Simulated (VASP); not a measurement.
# Timings for WC4: PBE and r²SCAN

The system is a crystal of composition WC4. A run at the r²SCAN level (5 atoms, 8×8×12 k mesh) finished in 8.9 min in VASP, with 1 MPI rank on an AMD EPYC (Zen 5).

Cell: 5 atoms, space group Cmmm, edges of 4.779, 4.779 and 2.808 Å, angles of 90°, 90° and 119.6°, 11.15 Å³ per atom. Single points with forces and stress, computed with VASP 6.6.1. Settings: an 8×8×12 k mesh; no spin polarisation.
- PBE (plane waves to 520 eV with PAW (C, W_sv)): 98 s with 1 MPI rank on an AMD EPYC 9R45 (Zen 5); no gap, pressure 0.5 GPa, largest force 0.049 eV/Å
- r²SCAN (plane waves to 660 eV with PAW (C, W_sv)): 8.9 min with 1 MPI rank on an AMD EPYC (Zen 5); no gap, pressure −2.8 GPa, largest force 0.128 eV/Å

No ratio is drawn from the two times, since the runs differ in hardware and settings. The time of r²SCAN includes a first step with PBE, which took 2.6 min.

Each step of the r²SCAN run was launched with `mpirun -np 1 vasp_std > vasp.out`.

Times are wall-clock times, each measured once on a host shared with other jobs, which makes it rough. The results hold for the settings shown, and need not be converged.
